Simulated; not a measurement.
# The cost of calculations on SnN3H4

SnN3H4 (SMILES N[N][Sn][NH2]) has 8 atoms, and is taken here as neutral and with spin multiplicity 2. A run at the r²SCAN-D4/def2-SVP level (88 basis functions) took 6.6 s, on 2 threads of an Intel Xeon at 2.5 GHz (Skylake/Cascade Lake). Every run below took under ten seconds.

Neighbour distances: Sn–N 2.07 to 2.08 Å, N–N 1.31 Å, N–H 1.01 to 1.02 Å. Single points, run with an electronic-structure code. Settings: unrestricted. Each run used 2 threads of an Intel Xeon at 2.5 GHz (Skylake/Cascade Lake).

| Method | Basis | Energy (hartree) | Wall time | Notes |
| --- | --- | --- | --- | --- |
| r²SCAN-D4 | def2-SVP (88 functions) | −380.76290 | 6.6 s | no search from other starts; core potential |
| HF | STO-3G (46 functions) | −6126.76347 | 8.7 s |  |

No cost ratio is given, since the runs differ in settings.

The r²SCAN-D4/def2-SVP run was launched with `dft run input.yaml --threads 2 --pin off --max-ram 4350MiB --events-out events.jsonl --progress --plain --runs-dir runs`.

Each time is the wall time of a single run on a host shared with other jobs, which makes it rough. The times of the program are those of a development build of December 2026. Unless noted, its times include a search for a lower state from other starts. Results belong to these settings; their convergence is not shown here.
